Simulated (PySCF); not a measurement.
C7H15P at 2 levels of theory: results, times and hardware

C7H15P (SMILES CC(C)C1PCC1C) has 23 atoms, and is taken here as neutral and with spin multiplicity 1. An NMR calculation at the PBE0/pcSseg-1 level (218 basis functions) needed 64 s in PySCF, on 1 thread of an Arm Neoverse N1. Every run below took under five minutes.

Neighbour distances: C–P 1.89 Å, C–C 1.52 to 1.55 Å, P–H 1.43 Å, C–H 1.10 to 1.11 Å. NMR calculations, run with PySCF 2.14.0 (with in-house routines). Settings: pcSseg-1 (218 functions); density fitting. Hardware for each run: 1 thread of an Arm Neoverse N1.

Method  Mean C shielding (ppm)  Mean H shielding (ppm)  HOMO–LUMO gap (eV)  Wall time  Notes
KT3     154.0                   29.83                   5.09                94 s
PBE0    157.9                   29.78                   7.14                64 s       continuum solvent, dichloromethane

No cost ratio is given, since the runs differ in settings.

Each time is the wall time of a single run on a host shared with other jobs, which makes it rough. The results hold for the settings shown, and need not be converged.
